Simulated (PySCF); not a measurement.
What PBE and CCSD cost for C3H6N

C3H6N (SMILES [NH]C1CC1) has 10 atoms, and is taken here as neutral and with spin multiplicity 2. A run at the CCSD/6-31G** level (86 basis functions) finished in 93 s in PySCF, on 1 thread of an Arm Neoverse V1. Every run below took under five minutes.

Neighbour distances: C–N 1.35 Å, C–C 1.47 to 1.55 Å, N–H 1.02 Å, C–H 1.08 to 1.09 Å. Single points, computed with PySCF 2.14.0. Settings: unrestricted. Hardware for each run: 1 thread of an Arm Neoverse V1.

Method  Basis                      Energy (hartree)  Correlation energy (hartree)  Dipole (D)  Wall time  Notes
PBE     def2-SVPD (128 functions)  −172.24676        –                             1.90        95 s       also forces
HF      def2-SVP (86 functions)    −171.33760        –                             1.65        7.2 s      also forces
B3LYP   6-31G* (72 functions)      −172.58299        –                             1.77        44 s       Cartesian functions; also forces
PBE0    def2-SVP (86 functions)    −172.25448        –                             1.69        55 s       also forces
CCSD    6-31G** (86 functions)     −172.07229        −0.59904                      –           93 s       4 frozen orbitals

With matching settings and hardware, PBE0/def2-SVP took about 7.6 times as long as HF/def2-SVP. No ratio to HF/def2-SVP is drawn for B3LYP/6-31G* or CCSD/6-31G**, since the runs differ in settings.

The CCSD/6-31G** run was launched with:
    OMP_NUM_THREADS=1 python calc.py

Each time is the wall time of a single run on a host shared with other jobs, which makes it rough. Results belong to these settings; their convergence is not shown here.
